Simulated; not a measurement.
# How long does r²SCAN take for BrF5?

The system is a crystal of composition BrF5. A relaxation of cell and atoms at the r²SCAN level (12 atoms, 6×6×4 k mesh) needed 13 min, on 1 thread of an Arm Neoverse V1.

Starting cell: 12 atoms, space group Cmc2_1, edges of 4.802, 4.802 and 7.732 Å, angles of 90°, 90° and 96.8°, 14.75 Å³ per atom. Relaxations of cell and atoms, run with an electronic-structure code. Settings: no spin polarisation.
- PBE-D3(BJ) (plane waves to 420 eV with PAW; 4×4×4 mesh): 2.6 min on 2 threads of an Intel Xeon Platinum 8581C (Emerald Rapids); relaxed volume 16.81 Å³/atom, gap 3.45 eV
- PBEsol (plane waves to 420 eV with PAW; 4×4×4 mesh): 5.6 min on 4 threads of an Arm Neoverse V1; relaxed volume 19.53 Å³/atom, gap 3.56 eV
- r²SCAN (plane waves to 500 eV with PAW; 6×6×4 mesh): 13 min on 1 thread of an Arm Neoverse V1; relaxed volume 15.43 Å³/atom, gap 4.27 eV

No ratio to PBE-D3(BJ) is drawn for r²SCAN, since the runs differ in hardware and settings.

The r²SCAN run was launched with `dft run input.yaml --threads 1 --pin off --max-ram 3072MiB --backend cpu --events-out ev --progress --plain --runs-dir out`.

Times are wall-clock times, each measured once on a host shared with other jobs, which makes it rough. The times of the program are those of a development build of December 2026. Gaps are read on the k mesh, which can miss the band edges. Results belong to these settings; their convergence is not shown here.
